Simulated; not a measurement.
# How long does CCSD(T) take for C2H4BrNa?

C2H4BrNa has 8 atoms, and is taken here as neutral and with spin multiplicity 1. A run at the CCSD(T)/def2-SVP level (95 basis functions) needed 23 s, on 1 thread of an Intel Xeon at 2.5 GHz (Skylake/Cascade Lake). Every run below took under a minute.

Neighbour distances: Na–Br 2.53 Å, Na–C 2.78 to 2.83 Å, C–C 1.34 Å, C–H 1.10 Å. Single points, run with an electronic-structure code. Hardware for each run: 1 thread of an Intel Xeon at 2.5 GHz (Skylake/Cascade Lake).

| Method | Basis | Energy (hartree) | Correlation energy (hartree) | HOMO–LUMO gap (eV) | Dipole (D) | Wall time | Notes |
| --- | --- | --- | --- | --- | --- | --- | --- |
| PBE0 | def2-TZVPD (202 functions) | −2814.64830 | – | 4.75 | 8.92 | 25 s | also forces |
| MP2 | def2-TZVPP (198 functions) | −2813.21231 | −0.78493 | – | – | 13 s | 12 frozen orbitals |
| CCSD(T) | def2-SVP (95 functions) | −2812.52587 | −0.56059 | – | – | 23 s | 12 frozen orbitals |

No ratio to PBE0/def2-TZVPD is drawn for MP2/def2-TZVPP or CCSD(T)/def2-SVP, since the runs differ in settings.

The CCSD(T)/def2-SVP run was launched with `dft run input.yaml --threads 1 --pin off --max-ram 2610MiB --events-out events.jsonl --progress --plain --runs-dir runs`.

Each time is the wall time of a single run on a shared host, where other jobs can slow it. The program was a development build of December 2026, and later builds may differ in speed. Unless noted, its times include a search for a lower state from other starts. Results belong to these settings; their convergence is not shown here.
